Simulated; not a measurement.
# C5H5ClN2O: results and run times by method

C5H5ClN2O (SMILES COc1cnc(Cl)nc1) has 14 atoms, and is taken here as neutral and with spin multiplicity 1. A run at the r²SCAN-D4/def2-SVP level (155 basis functions) took 2.9 s, on 4 threads of an Arm Neoverse V1. Every run below took under ten seconds.

Neighbour distances include: C–Cl 1.70 Å, C–O 1.35 to 1.41 Å, C–N 1.31 to 1.32 Å, C–C 1.40 Å. Single points, computed with an electronic-structure code. Hardware for each run: 4 threads of an Arm Neoverse V1.

| Method | Basis | Energy (hartree) | Wall time | Notes |
| --- | --- | --- | --- | --- |
| r²SCAN-D4 | def2-SVP (155 functions) | −837.78668 | 2.9 s | no search from other starts |
| HF | STO-3G (54 functions) | −825.79645 | 0.29 s |  |

No ratio is drawn from the two times, since the runs differ in settings.

The r²SCAN-D4/def2-SVP run was launched with `dft run input.yaml --threads 4 --pin off --max-ram 7830MiB --events-out events.jsonl --progress --plain --runs-dir runs`.

Times are wall-clock times, each measured once on a shared host, where other jobs can slow it. The program was a development build of December 2026, and later builds may differ in speed. Unless noted, its times include a search for a lower state from other starts. Results belong to these settings; their convergence is not shown here.
